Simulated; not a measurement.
The cost of calculations on CHFInSi

CHFInSi (SMILES F[CH][Si][In]) has 5 atoms, and is taken here as neutral and with spin multiplicity 2. A run at the r²SCAN-D4/def2-SVP level (77 basis functions) finished in 4.8 s, on 1 thread of an Intel Xeon Platinum 8375C (Ice Lake). Every run below took under ten seconds.

Neighbour distances: In–Si 2.78 Å, Si–C 1.78 Å, C–F 1.48 Å, C–H 1.08 Å. Single points, run with an electronic-structure code. Settings: unrestricted. Each one ran with 1 thread of an Intel Xeon Platinum 8375C (Ice Lake).

Method     Basis                    Energy (hartree)  Wall time  Notes
r²SCAN-D4  def2-SVP (77 functions)  −617.88025        4.8 s      no search from other starts; core potential
HF         STO-3G (47 functions)    −6104.36989       9.6 s

No ratio is drawn from the two times, since the runs differ in settings. ⟨S²⟩ of the unrestricted determinant reaches 1.44, against 0.75 for a pure spin state.

The r²SCAN-D4/def2-SVP run was launched with:
    dft run input.yaml --threads 1 --pin off --max-ram 2610MiB --events-out events.jsonl --progress --plain --runs-dir runs

Times are wall-clock times, each measured once on a shared host, where other jobs can slow it. The program was a development build of December 2026, and later builds may differ in speed. Unless noted, its times include a search for a lower state from other starts. The results hold for the settings shown, and need not be converged.
